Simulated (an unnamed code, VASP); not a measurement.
What PBE and r²SCAN cost for ZnGe

The system is a crystal of composition ZnGe. A run at the r²SCAN level (4 atoms, 8×8×10 k mesh) finished in 4.4 min in VASP, with 1 MPI rank on an Intel Xeon.

Starting cell: 2 atoms, space group P4/mmm, edges of 2.679, 2.679 and 5.299 Å, angles of 90°, 19.02 Å³ per atom. Relaxation of cell and atoms, computed with the unnamed code. Settings: plane waves to 420 eV with PAW; a 6×6×4 k mesh; no spin polarisation; PBE. Result: relaxed volume 19.01 Å³/atom, no gap.

Another cell: 4 atoms, space group P4/mmm, edges of 4.229, 4.229 and 3.451 Å, angles of 90°, 15.43 Å³ per atom. Single point with forces and stress, run with VASP 6.6.1. Settings: plane waves to 550 eV with PAW (Ge_d, Zn); an 8×8×10 k mesh; no spin polarisation. r²SCAN took 4.4 min with 1 MPI rank on an Intel Xeon. Result: no gap, pressure 9.0 GPa.

The time of r²SCAN includes a first step with PBE, which took 72 s.

Each step of the r²SCAN run was launched with:
    mpirun -np 1 vasp_std > vasp.out

Times are wall-clock times, each measured once on a shared host, where other jobs can slow it. The unnamed code was a development build of December 2026. The results hold for the settings shown, and need not be converged.
